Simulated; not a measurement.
# The cost of calculations on Al2H6O2

Al2H6O2 (SMILES [OH2+][AlH2-][O+]=[AlH2-]) has 10 atoms, and is taken here as neutral and with spin multiplicity 1. A run at the CCSD(T)/def2-SVP level (94 basis functions) took 3.6 s, on 2 threads of an Arm Neoverse V1. Every run below took under ten seconds.

Neighbour distances: Al–O 1.70 to 2.02 Å, Al–H 1.59 to 1.60 Å, O–H 0.97 to 0.98 Å. Single points, run with an electronic-structure code. Hardware for each run: 2 threads of an Arm Neoverse V1.

| Method | Basis | Energy (hartree) | Correlation energy (hartree) | Wall time | Notes |
| --- | --- | --- | --- | --- | --- |
| MP2 | def2-TZVPP (230 functions) | −637.93020 | −0.66887 | 3.6 s | 12 frozen orbitals |
| CCSD(T) | def2-SVP (94 functions) | −637.47555 | −0.57537 | 3.6 s | 12 frozen orbitals |

No cost ratio is given, since the runs differ in settings.

Another geometry was used too. Neighbour distances: Al–O 1.66 to 1.91 Å, Al–H 1.53 to 1.55 Å, O–H 0.96 to 0.97 Å. Single point, run with an electronic-structure code. Settings: def2-SVP (94 functions); no search from other starts. r²SCAN-D4 took 1.5 s on 2 threads of an Arm Neoverse V1. Result: energy −638.61069 hartree, HOMO–LUMO gap 5.23 eV.

The CCSD(T)/def2-SVP run was launched with `dft run input.yaml --threads 2 --pin off --max-ram 5220MiB --events-out events.jsonl --progress --plain --runs-dir runs`.

Times are wall-clock times, each measured once on a host shared with other jobs, which makes it rough. The program was a development build of December 2026, and later builds may differ in speed. Unless noted, its times include a search for a lower state from other starts. The results hold for the settings shown, and need not be converged.
